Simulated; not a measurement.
# What BLYP and BHLYP cost for GeH5S

GeH5S has 7 atoms, and is taken here as neutral and with spin multiplicity 2. A geometry optimisation at the BHLYP/def2-mTZVP level (73 basis functions) needed 7.0 s, on 2 threads of an AMD EPYC 9R45 (Zen 5). Every run below took under a minute.

Neighbour distances at the start: Ge–H 1.52 to 1.53 Å, S–H 1.35 Å. No bond of normal length joins GeH4 and HS, which come within 2.66 Å. Geometry optimisation, run with an electronic-structure code. Settings: def2-mTZVP (73 functions); unrestricted. BHLYP took 7.0 s on 2 threads of an AMD EPYC 9R45 (Zen 5). Result: energy −2478.10366 hartree, dipole 1.07 D.

Neighbour distances at the start: Ge–H 1.53 to 1.54 Å, S–H 1.36 Å. No bond of normal length joins GeH4 and HS, which come within 2.66 Å. Geometry optimisation, run with an electronic-structure code. Settings: def2-TZVP (115 functions); unrestricted. BLYP took 36 s on 4 threads of an Arm Neoverse N1. Result: energy −2478.19370 hartree, dipole 1.28 D.

The BHLYP/def2-mTZVP run was launched with `dft run input.yaml --threads 2 --pin off --max-ram 3072MiB --backend cpu --events-out ev --progress --plain --runs-dir out`.

Times are wall-clock times, each measured once on a host shared with other jobs, which makes it rough. The program was a development build of December 2026, and later builds may differ in speed. Unless noted, its times include a search for a lower state from other starts. The results hold for the settings shown, and need not be converged.
